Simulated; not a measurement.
# BSi2NH6F2 at 2 levels of theory: results, times and hardware

BSi2NH6F2 (SMILES FB(F)N([SiH3])[SiH3]) has 12 atoms, and is taken here as neutral and with spin multiplicity 3, which need not be its ground state. A run at the MP2/cc-pVTZ-DK level (272 basis functions) needed 6.5 s, on 4 threads of an Arm Neoverse V2. Every run below took under ten seconds.

Neighbour distances: Si–N 1.76 to 1.77 Å, B–F 1.33 Å, B–N 1.39 Å, Si–H 1.46 to 1.47 Å. Single point, computed with an electronic-structure code. Settings: def2-SVP (122 functions); unrestricted; no search from other starts. r²SCAN-D4 took 2.8 s on 2 threads of an Intel Xeon 6975P-C (Granite Rapids). Result: energy −861.25814 hartree.

Another geometry was used too. Neighbour distances: Si–N 1.75 to 1.76 Å, B–F 1.33 Å, B–N 1.41 Å, Si–H 1.48 to 1.49 Å. Single point, run with an electronic-structure code. Settings: cc-pVTZ-DK (272 functions); unrestricted; no search from other starts. MP2 (14 frozen orbitals) took 6.5 s on 4 threads of an Arm Neoverse V2. Result: energy −861.91122 hartree, correlation energy −1.03854 hartree.

The MP2/cc-pVTZ-DK run was launched with `dft run in.yaml --threads 4 --pin off --events-out ev --progress --plain --max-ram 11315MiB`.

Times are wall-clock times, each measured once on a shared host, where other jobs can slow it. The program was a development build of December 2026, and later builds may differ in speed. The results hold for the settings shown, and need not be converged.
